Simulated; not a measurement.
How long does B3LYP take for BSi2H5O?

BSi2H5O (SMILES OB[SiH]=[SiH2]) has 9 atoms, and is taken here as neutral and with spin multiplicity 1. A geometry optimisation at the B3LYP-D4/def2-SVP level (89 basis functions) took 7.2 s, on 2 threads of an AMD EPYC 9R45 (Zen 5).

Neighbour distances at the start include: Si–Si 2.20 Å, B–Si 1.92 Å, B–O 1.35 Å, Si–H 1.47 Å. Geometry optimisations, computed with an electronic-structure code. Settings: def2-SVP (89 functions).

Method    Energy (hartree)  Dipole (D)  Wall time  Hardware                          Notes
HF        −680.03594        1.92        16 s       1 thread, Arm Neoverse V1         no search from other starts
B3LYP-D4  −681.84275        1.73        7.2 s      2 threads, AMD EPYC 9R45 (Zen 5)

No ratio is drawn from the two times, since the runs differ in hardware and settings.

The B3LYP-D4 run was launched with:
    dft run input.yaml --threads 2 --pin off --max-ram 3072MiB --backend cpu --events-out ev --progress --plain --runs-dir out

Each time is the wall time of a single run on a shared host, where other jobs can slow it. The times of the program are those of a development build of December 2026. Unless noted, its times include a search for a lower state from other starts. The results hold for the settings shown, and need not be converged.
